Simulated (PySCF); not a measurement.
# Timings for C6H10SSi: revPBE and PBE0

C6H10SSi (SMILES [SiH3]SC1C2C=CCC21) has 18 atoms, and is taken here as neutral and with spin multiplicity 1. An NMR calculation at the PBE0/pcSseg-1 level (200 basis functions) needed 31 s in PySCF, on 1 thread of an Intel Xeon 6975P-C (Granite Rapids). Every run below took under a minute.

Neighbour distances include: Si–S 2.14 Å, C–S 1.80 Å, C–C 1.33 to 1.52 Å, Si–H 1.45 to 1.46 Å. NMR calculations with fields on a grid, run with PySCF 2.14.0 (with in-house routines). Settings: density fitting. Hardware for each run: 1 thread of an Intel Xeon 6975P-C (Granite Rapids).

| Method | Basis | Mean C shielding (ppm) | Mean H shielding (ppm) | HOMO–LUMO gap (eV) | Wall time | Notes |
| --- | --- | --- | --- | --- | --- | --- |
| revPBE | pcSseg-0 (100 functions) | 118.9 | 29.89 | 4.78 | 16 s |  |
| PBE0 | pcSseg-1 (200 functions) | 116.2 | 28.15 | 6.68 | 31 s | also field gradients |

No ratio is drawn from the two times, since the runs differ in settings.

Each time is the wall time of a single run on a shared host, where other jobs can slow it. Results belong to these settings; their convergence is not shown here.
